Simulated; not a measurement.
# Timings for C6H7ClSi: r²SCAN, CCSD(T) and more

C6H7ClSi (SMILES [SiH3]c1ccc(Cl)cc1) has 15 atoms, and is taken here as neutral and with spin multiplicity 1. A run at the CCSD(T)/def2-SVP level (155 basis functions) finished in 2.1 min, on 2 threads of an Intel Xeon at 2.5 GHz (Skylake/Cascade Lake). Every run below took under five minutes.

Neighbour distances include: C–Cl 1.74 Å, Si–C 1.88 Å, C–C 1.40 to 1.41 Å, Si–H 1.49 to 1.50 Å. Single points, run with an electronic-structure code. Each run used 2 threads of an Intel Xeon at 2.5 GHz (Skylake/Cascade Lake).
- MP2 (def2-TZVPP, 368 functions; 16 frozen orbitals): 74 s; energy −981.07559 hartree, correlation energy −1.25875 hartree
- CCSD(T) (def2-SVP, 155 functions; 16 frozen orbitals): 2.1 min; energy −980.42591 hartree, correlation energy −1.11988 hartree

No ratio is drawn from the two times, since the runs differ in settings.

Another geometry was used too. Neighbour distances include: C–Cl 1.73 Å, Si–C 1.89 Å, C–C 1.38 to 1.39 Å, Si–H 1.46 to 1.47 Å. Single point, computed with an electronic-structure code. Settings: def2-SVP (155 functions); no search from other starts. r²SCAN-D4 took 8.1 s on 2 threads of an Intel Xeon at 2.5 GHz (Skylake/Cascade Lake). Result: energy −981.94261 hartree, HOMO–LUMO gap 4.86 eV.

The CCSD(T)/def2-SVP run was launched with `dft run input.yaml --threads 2 --pin off --max-ram 5220MiB --events-out events.jsonl --progress --plain --runs-dir runs`.

Each time is the wall time of a single run on a shared host, where other jobs can slow it. The program was a development build of December 2026, and later builds may differ in speed. Unless noted, its times include a search for a lower state from other starts. Results belong to these settings; their convergence is not shown here.
